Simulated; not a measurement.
What PBE0 and CCSD(T) cost for Si3O

Si3O (SMILES O1[Si]2=[Si]=[Si]12) has 4 atoms, and is taken here as neutral and with spin multiplicity 1. A run at the CCSD(T)/def2-TZVPP level (157 basis functions) needed 89 s, on 1 thread of an AMD EPYC (Zen 3). Every run below took under five minutes.

Neighbour distances: Si–Si 2.29 Å, Si–O 1.73 Å. Single points, run with an electronic-structure code. Hardware for each run: 1 thread of an AMD EPYC (Zen 3).

Method   Basis                       Energy (hartree)  Correlation energy (hartree)  HOMO–LUMO gap (eV)  Dipole (D)  Wall time  Notes
PBE0     def2-TZVPD (169 functions)  −943.28723        –                             2.72                0.13        20 s       also forces
CCSD(T)  def2-TZVPP (157 functions)  −942.26189        −0.61007                      –                   –           89 s       16 frozen orbitals

No ratio is drawn from the two times, since the runs differ in settings.

The CCSD(T)/def2-TZVPP run was launched with:
    dft run input.yaml --threads 1 --pin off --max-ram 2610MiB --events-out events.jsonl --progress --plain --runs-dir runs

Each time is the wall time of a single run on a host shared with other jobs, which makes it rough. The program was a development build of December 2026, and later builds may differ in speed. Unless noted, its times include a search for a lower state from other starts. Results belong to these settings; their convergence is not shown here.
